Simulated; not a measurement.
# What r²SCAN and CCSD(T) cost for SiAsPH6

SiAsPH6 (SMILES [SiH3]P[AsH2]) has 9 atoms, and is taken here as neutral and with spin multiplicity 1. A run at the CCSD(T)/def2-TZVP level (158 basis functions) needed 75 s, on 2 threads of an AMD EPYC 7571.

Neighbour distances include: As–P 2.28 Å, Si–P 2.25 Å, As–H 1.50 to 1.51 Å, P–H 1.39 Å. Single points, computed with an electronic-structure code. Each one ran with 2 threads of an AMD EPYC 7571.
- r²SCAN-D4 (def2-SVP, 98 functions; no search from other starts): 3.9 s; energy −2869.78979 hartree
- HF (STO-3G, 42 functions): 0.46 s; energy −2835.31113 hartree

No ratio is drawn from the two times, since the runs differ in settings.

Another geometry was used too. Neighbour distances include: As–P 2.35 Å, Si–P 2.26 Å, As–H 1.52 to 1.53 Å, P–H 1.43 Å. Single point, run with an electronic-structure code. Settings: def2-TZVP (158 functions). CCSD(T) (19 frozen orbitals) took 75 s on 2 threads of an AMD EPYC 7571. Result: energy −2868.00083 hartree, correlation energy −0.61619 hartree.

The CCSD(T)/def2-TZVP run was launched with `dft run input.yaml --threads 2 --pin off --max-ram 4350MiB --events-out events.jsonl --progress --plain --runs-dir runs`.

Each time is the wall time of a single run on a shared host, where other jobs can slow it. The program was a development build of December 2026, and later builds may differ in speed. Unless noted, its times include a search for a lower state from other starts. The results hold for the settings shown, and need not be converged.
